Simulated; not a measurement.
# What PBE and CCSD(T) cost for C2H4AlSi

C2H4AlSi has 8 atoms, and is taken here with a charge of −1 and with spin multiplicity 1. A run at the CCSD(T)/def2-TZVPPD level (238 basis functions) finished in 6.6 min, on 2 threads of an Arm Neoverse V2. Every run below took under ten minutes.

Neighbour distances: Al–Si 2.36 Å, Si–C 1.82 Å, Al–C 1.87 to 2.00 Å, C–H 1.09 to 1.10 Å. Single points, run with an electronic-structure code. Settings: def2-TZVPPD (238 functions). Each one ran with 2 threads of an Arm Neoverse V2.

| Method | Energy (hartree) | Correlation energy (hartree) | HOMO–LUMO gap (eV) | Wall time | Notes |
| --- | --- | --- | --- | --- | --- |
| PBE-D4 | −610.17308 | – | – | 2.9 s |  |
| r²SCAN-D4 | −610.45378 | – | – | 5.5 s |  |
| B3LYP-D4 | −610.61082 | – | – | 3.8 s |  |
| PBE0-D4 | −610.22576 | – | 2.82 | 3.9 s |  |
| ωB97M-V | −610.47563 | – | – | 14 s |  |
| CCSD(T) | −609.49587 | −0.60710 | – | 6.6 min | 12 frozen orbitals |

With matching settings and hardware, r²SCAN-D4 took about 1.9 times as long as PBE-D4, ωB97M-V about 4.6 times and CCSD(T) about 140 times. The highest filled level lies above zero in at least one run, where the extra charge is then held only by the finite basis.

The CCSD(T) run was launched with `dft run in.yaml --threads 2 --pin off --events-out ev --progress --plain --max-ram 4352MiB`.

Times are wall-clock times, each measured once on a host shared with other jobs, which makes it rough. The times of the program are those of a development build of December 2026. Unless noted, its times include a search for a lower state from other starts. Results belong to these settings; their convergence is not shown here.
